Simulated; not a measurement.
What PBE and CCSDT(Q) cost for GaAl2H

GaAl2H has 4 atoms, and is taken here as neutral and with spin multiplicity 5, which need not be its ground state. A run at the CCSDT(Q)/cc-pVDZ level (68 basis functions) finished in 85 s, on 1 thread of an Arm Neoverse V2. Every run below took under five minutes.

Neighbour distances: Ga–Al 2.57 Å. No bond of normal length joins GaAl2 and H, which come within 1.93 Å. Single points, run with an electronic-structure code. Settings: cc-pVDZ (68 functions). Hardware for each run: 1 thread of an Arm Neoverse V2.

Method           Energy (hartree)  Correlation energy (hartree)  Wall time  Notes
PBE              −2409.57247       –                             19 s       unrestricted
r²SCAN           −2410.06604       –                             46 s       unrestricted
HF               −2407.50352       –                             7.0 s      unrestricted
B3LYP            −2410.21092       –                             22 s       unrestricted
PBE0             −2409.65156       –                             14 s       unrestricted
ωB97M-V          −2409.97058       –                             63 s       unrestricted
PBE-QIDH         −2409.05434       –                             20 s       24 frozen orbitals; unrestricted
MP2              −2407.65772       −0.16028                      13 s       19 frozen orbitals; restricted open-shell; density fitting; also forces
RPA@PBE          −2407.77261       −0.31008                      29 s       24 frozen orbitals; unrestricted
MRCISD+Q(10,11)  −2407.68584       –                             28 s       frozen core; restricted open-shell
CCSD(T)          −2407.68414       −0.18062                      37 s       24 frozen orbitals; unrestricted
CCSDT(Q)         −2407.68780       −0.18427                      85 s       24 frozen orbitals; unrestricted

No ratio to PBE is drawn for the higher levels, because of different settings or searches for a lower state. CCSDT(Q) lies 3.66 millihartree below CCSD(T). The T1 diagnostic reaches 0.052, so coupled cluster is less dependable here than usual.

The CCSDT(Q) run was launched with:
    dft run in.yaml --threads 1 --pin off --events-out ev --progress --plain --max-ram 2393MiB

Times are wall-clock times, each measured once on a host shared with other jobs, which makes it rough. The program was a development build of December 2026, and later builds may differ in speed. Unless noted, its times include a search for a lower state from other starts. The results hold for the settings shown, and need not be converged.
